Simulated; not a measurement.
# Timings for Si2N2H4ClF: LDA, CCSD(T) and more

Si2N2H4ClF has 10 atoms, and is taken here as neutral and with spin multiplicity 1. A run at the CCSD(T)/def2-TZVPP level (275 basis functions) needed 61 s, on 4 threads of an Intel Xeon 6975P-C (Granite Rapids). Every run below took under five minutes.

Neighbour distances include: Si–Cl 2.01 Å, Si–F 1.69 Å, Si–N 1.62 to 1.94 Å, Si–H 1.54 Å. Single points, run with an electronic-structure code. Each run used 4 threads of an Intel Xeon 6975P-C (Granite Rapids).

| Method | Basis | Energy (hartree) | Correlation energy (hartree) | HOMO–LUMO gap (eV) | Dipole (D) | Wall time | Notes |
| --- | --- | --- | --- | --- | --- | --- | --- |
| LDA | def2-TZVPP (275 functions) | −1245.85999 | – | 1.67 | – | 1.1 s |  |
| revPBE-D4 | def2-TZVPP (275 functions) | −1250.93471 | – | 1.81 | – | 1.4 s |  |
| B97M-V | def2-TZVPP (275 functions) | −1250.86555 | – | 2.22 | – | 4.4 s |  |
| r²SCAN-D4 | def2-TZVPP (275 functions) | −1251.00399 | – | 2.13 | 6.49 | 2.9 s | also forces |
| HSE06-D4 | def2-TZVPP (275 functions) | −1250.54347 | – | 2.76 | – | 2.7 s |  |
| PBE0-D4 | def2-TZVPP (275 functions) | −1250.57400 | – | 3.52 | – | 2.4 s |  |
| ωB97X-V | def2-TZVPP (275 functions) | −1250.94948 | – | 7.74 | – | 4.9 s |  |
| B2PLYP | def2-TZVPP (275 functions) | −1250.67969 | – | – | – | 4.0 s | 18 frozen orbitals |
| MP2 | def2-QZVPP (501 functions) | −1249.48862 | −1.17526 | – | – | 16 s | 18 frozen orbitals |
| RPA@PBE | def2-TZVPP (275 functions) | −1249.92581 | −1.73865 | – | – | 4.5 s | 18 frozen orbitals |
| CCSD(T) | def2-TZVPP (275 functions) | −1249.44272 | −1.17070 | – | – | 61 s | 18 frozen orbitals |

On like hardware and at like settings, B2PLYP/def2-TZVPP took about 3.8 times as long as LDA/def2-TZVPP, RPA@PBE/def2-TZVPP about 4.3 times and CCSD(T)/def2-TZVPP about 58 times. No ratio to LDA/def2-TZVPP is drawn for r²SCAN-D4/def2-TZVPP or MP2/def2-QZVPP, since the runs differ in settings.

The CCSD(T)/def2-TZVPP run was launched with `dft run in.yaml --threads 4 --pin off --events-out ev --progress --plain --max-ram 10444MiB`.

Each time is the wall time of a single run on a host shared with other jobs, which makes it rough. The times of the program are those of a development build of December 2026. Unless noted, its times include a search for a lower state from other starts. Results belong to these settings; their convergence is not shown here.
